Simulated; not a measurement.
# AlGeSiH6F: results and run times by method

AlGeSiH6F (SMILES [F][AlH][GeH2][SiH3]) has 10 atoms, and is taken here as neutral and with spin multiplicity 3, which need not be its ground state. A run at the PBE0/def2-TZVPD level (234 basis functions) needed 14 s, on 2 threads of an Intel Xeon 6975P-C (Granite Rapids). Every run below took under a minute.

Neighbour distances include: Ge–Si 2.41 Å, Al–Ge 2.48 Å, Al–F 1.66 Å, Ge–H 1.55 Å. Single point, run with an electronic-structure code. Settings: def2-TZVPD (234 functions); unrestricted. PBE0 took 14 s on 2 threads of an Intel Xeon 6975P-C (Granite Rapids). Result: energy −2711.76687 hartree.

Another geometry was used too. Neighbour distances include: Ge–Si 2.36 Å, Al–Ge 2.42 Å, Al–F 1.65 Å, Ge–H 1.53 Å. Single point, run with an electronic-structure code. Settings: def2-SVP (112 functions); unrestricted; no search from other starts. r²SCAN-D4 took 2.1 s on 2 threads of an Intel Xeon 6975P-C (Granite Rapids). Result: energy −2711.66814 hartree.

The PBE0/def2-TZVPD run was launched with `dft run input.yaml --threads 2 --pin off --max-ram 4350MiB --events-out events.jsonl --progress --plain --runs-dir runs`.

Each time is the wall time of a single run on a shared host, where other jobs can slow it. The program was a development build of December 2026, and later builds may differ in speed. Unless noted, its times include a search for a lower state from other starts. Results belong to these settings; their convergence is not shown here.
